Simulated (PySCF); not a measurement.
# The cost of calculations on C7H19NSi

C7H19NSi (SMILES CC(C)[SiH](N)C(C)(C)C) has 28 atoms, and is taken here as neutral and with spin multiplicity 1. An NMR calculation at the B3LYP/pcSseg-1 level (255 basis functions) needed 1.9 min in PySCF, on 1 thread of an Arm Neoverse N1. Every run below took under five minutes.

Neighbour distances include: Si–N 1.74 Å, Si–C 1.90 to 1.91 Å, C–C 1.53 Å, Si–H 1.51 Å. NMR calculations, computed with PySCF 2.14.0 (with in-house routines). Settings: pcSseg-1 (255 functions); density fitting. Each run used 1 thread of an Arm Neoverse N1.
- B3LYP: 1.9 min; mean C shielding 156.4 ppm, mean H shielding 30.33 ppm, HOMO–LUMO gap 7.39 eV
- PBE0 (also field gradients): 2.0 min; mean C shielding 162.6 ppm, mean H shielding 30.22 ppm, HOMO–LUMO gap 7.91 eV

No ratio is drawn from the two times, since the runs differ in settings.

Each time is the wall time of a single run on a host shared with other jobs, which makes it rough. The results hold for the settings shown, and need not be converged.
